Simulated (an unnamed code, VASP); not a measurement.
# Pt10 at 2 levels of theory: results, times and hardware

The system is an interface cell of composition Pt10. A relaxation of the atoms and part of the cell at the r²SCAN level (10 atoms, 14×14×5 k mesh) finished in 6.0 min in the unnamed code, on 4 threads of an Intel Xeon Platinum 8259CL (Cascade Lake).

Starting cell: 10 atoms, edges of 2.786, 4.825 and 12.362 Å, angles of 90°, 90° and 106.8°. Relaxation of the atoms and part of the cell, run with the unnamed code. Further output: fields on a grid. Settings: plane waves to 500 eV with PAW (an earlier set); a 14×14×5 k mesh; no spin polarisation. r²SCAN took 6.0 min on 4 threads of an Intel Xeon Platinum 8259CL (Cascade Lake). Result: no gap.

Another structure of this composition: 10 atoms, edges of 3.970, 6.277 and 7.028 Å, angles of 90°. Single point with forces and stress, run with VASP 6.6.1. Settings: plane waves to 400 eV with PAW (Pt); a 10×6×8 k mesh; no spin polarisation; PBE. Result: no gap.

The r²SCAN run was launched with `dft run input.yaml --threads 4 --pin off --max-ram 10240MiB --backend cpu --events-out ev --progress --plain --runs-dir out`.

Each time is the wall time of a single run on a host shared with other jobs, which makes it rough. The unnamed code was a development build of December 2026, and later builds may differ in speed. The results hold for the settings shown, and need not be converged.
